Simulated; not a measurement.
# What PBE and r²SCAN cost for Sn2GeO2

The system is a crystal of composition Sn2GeO2. A run at the r²SCAN level (5 atoms, 12×12×12 k mesh) took 54 s, on 1 thread of an Intel Xeon at 2.7 GHz. Every run below took under five minutes.

Cell: 5 atoms, space group I4/mmm, edges of 6.949 Å, angles of 149.2°, 149.2° and 44.1°, 17.56 Å³ per atom. Single points with forces and stress, computed with an electronic-structure code. Settings: a 12×12×12 k mesh; no spin polarisation. Each run used 1 thread of an Intel Xeon at 2.7 GHz.
- PBE (plane waves to 420 eV with PAW; also bands on a path, DOS, Bader charges, populations and fields on a grid): 2.1 min; no gap, pressure 0.0 GPa, largest force 0.001 eV/Å
- r²SCAN (plane waves to 500 eV with PAW): 54 s; no gap, pressure −4.0 GPa, largest force 0.569 eV/Å

No cost ratio is given, since the runs differ in settings.

The r²SCAN run was launched with `dft run input.yaml --threads 1 --pin off --max-ram 2560MiB --backend cpu --events-out ev --progress --plain --runs-dir out`.

Each time is the wall time of a single run on a shared host, where other jobs can slow it. The times of the program are those of a development build of December 2026. The results hold for the settings shown, and need not be converged.
